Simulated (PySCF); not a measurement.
How long does PBE0 take for C9H7F3O?

C9H7F3O (SMILES Oc1cccc2c1CC2C(F)(F)F) has 20 atoms, and is taken here as neutral and with spin multiplicity 1. An NMR calculation at the PBE0/6-31G* level (196 basis functions) finished in 68 s in PySCF, on 1 thread of an Arm Neoverse N1. Every run below took under five minutes.

Neighbour distances include: C–F 1.34 to 1.35 Å, C–O 1.36 Å, C–C 1.37 to 1.56 Å, O–H 0.96 Å. NMR calculation, run with PySCF 2.14.0 (with in-house routines). Settings: 6-31G* (196 functions); density fitting. PBE0 took 68 s on 1 thread of an Arm Neoverse N1. Result: mean C shielding 91.5 ppm, mean H shielding 27.39 ppm, HOMO–LUMO gap 6.58 eV.

Another geometry was used too. Neighbour distances include: C–F 1.34 Å, C–O 1.35 Å, C–C 1.38 to 1.56 Å, O–H 0.97 Å. Single point, run with PySCF 2.14.0 (with in-house routines). Settings: 6-31G* (196 functions); density fitting. PBE took 72 s on 1 thread of an Arm Neoverse N1. Result: energy −721.08355 hartree, HOMO–LUMO gap 4.54 eV, dipole 2.86 D.

Times are wall-clock times, each measured once on a host shared with other jobs, which makes it rough. Results belong to these settings; their convergence is not shown here.
